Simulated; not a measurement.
# The cost of calculations on Al3BN2

The system is a crystal of composition Al3BN2. A run at the r²SCAN level (6 atoms, 14×14×14 k mesh) needed 94 s, on 1 thread of an Intel Xeon at 2.5 GHz (Skylake/Cascade Lake). Every run below took under ten minutes.

Cell: 6 atoms, space group I-4m2, edges of 7.993 Å, angles of 158.1°, 158.1° and 31.2°, 11.86 Å³ per atom. Single points with forces and stress, run with an electronic-structure code. Settings: a 14×14×14 k mesh; no spin polarisation. Each run used 1 thread of an Intel Xeon at 2.5 GHz (Skylake/Cascade Lake).
- PBE (plane waves to 420 eV with PAW; also bands on a path, DOS, Bader charges, populations and fields on a grid): 6.5 min; no gap, pressure 0.0 GPa, largest force 0.001 eV/Å
- r²SCAN (plane waves to 500 eV with PAW): 94 s; no gap, pressure −3.0 GPa, largest force 0.181 eV/Å

No ratio is drawn from the two times, since the runs differ in settings.

The r²SCAN run was launched with `dft run input.yaml --threads 1 --pin off --max-ram 2560MiB --backend cpu --events-out ev --progress --plain --runs-dir out`.

Times are wall-clock times, each measured once on a shared host, where other jobs can slow it. The times of the program are those of a development build of December 2026. Results belong to these settings; their convergence is not shown here.
